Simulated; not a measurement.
# Mo17HS36 at 3 levels of theory: results, times and hardware

The system is a supercell of composition Mo17HS36 with a charge of −1 per cell. A run at the HSE06 level (54 atoms, 1×1×1 shifted k mesh) needed 2.2 min, on one NVIDIA H100 GPU and 2 threads of an AMD EPYC 7R13 (Zen 3), building on an earlier run. Every run below took under five minutes.

Cell: 54 atoms, edges of 9.367, 9.367 and 12.083 Å, angles of 90°, 90° and 120°, 17.00 Å³ per atom. Single points with forces, computed with an electronic-structure code. Settings: a 1×1×1 shifted k mesh; spin-polarised; total moment held. Each one ran with one NVIDIA H100 GPU and 2 threads of an AMD EPYC 7R13 (Zen 3).
- PBE (plane waves to 550 eV with PAW (an earlier set)): 13 s; gap 0.22 eV, largest force 0.023 eV/Å, net moment 2.00 μB
- r²SCAN (plane waves to 500 eV with PAW (an earlier set)): 18 s; gap 0.34 eV, largest force 0.300 eV/Å, net moment 2.00 μB
- HSE06 (plane waves to 420 eV with PAW (an earlier set); started from an earlier run; also populations, field gradients and analysis of states): 2.2 min; largest force 0.624 eV/Å

No ratio to PBE is drawn for r²SCAN or HSE06, since the runs differ in settings. At one k point in this cell, the results of HSE06 may be off.

Times are wall-clock times, each measured once on a host shared with other jobs, which makes it rough. Other jobs may have used the GPU too. The times of the program are those of a development build of December 2026. With spin, its times can include a search for a lower state. Gaps lie between the cell's highest filled and lowest empty level on the k mesh. The 1×1×1 mesh is coarse, and a denser one would cost more. Results belong to these settings; their convergence is not shown here.
